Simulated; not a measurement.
# What PBEsol and r²SCAN cost for Rb3YCl6

The system is a crystal of composition Rb3YCl6. A relaxation of cell and atoms at the r²SCAN+rVV10 level (10 atoms, 4×4×4 k mesh) finished in 6.9 min, on 4 threads of an Arm Neoverse V2. Every run below took under ten minutes.

Starting cell: 10 atoms, space group R3, edges of 7.981 Å, angles of 58.8°, 34.95 Å³ per atom. Relaxation of cell and atoms, computed with an electronic-structure code. Further output: fields on a grid. Settings: plane waves to 500 eV with PAW; a 4×4×4 k mesh; no spin polarisation. r²SCAN+rVV10 took 6.9 min on 4 threads of an Arm Neoverse V2. Result: relaxed volume 34.19 Å³/atom, gap 5.72 eV.

Starting cell: 10 atoms, space group R3, edges of 8.451 Å, angles of 55.5°, 38.17 Å³ per atom. Relaxation of cell and atoms, computed with an electronic-structure code. Settings: plane waves to 420 eV with PAW; a 4×4×4 k mesh; no spin polarisation. PBEsol took 46 s on 4 threads of an Arm Neoverse V2. Result: relaxed volume 34.95 Å³/atom, gap 5.25 eV.

The r²SCAN+rVV10 run was launched with `dft run input.yaml --threads 4 --pin off --max-ram 4608MiB --backend cpu --events-out ev --progress --plain --runs-dir out`.

Times are wall-clock times, each measured once on a shared host, where other jobs can slow it. The times of the program are those of a development build of December 2026. Gaps are read on the k mesh, which can miss the band edges. Results belong to these settings; their convergence is not shown here.
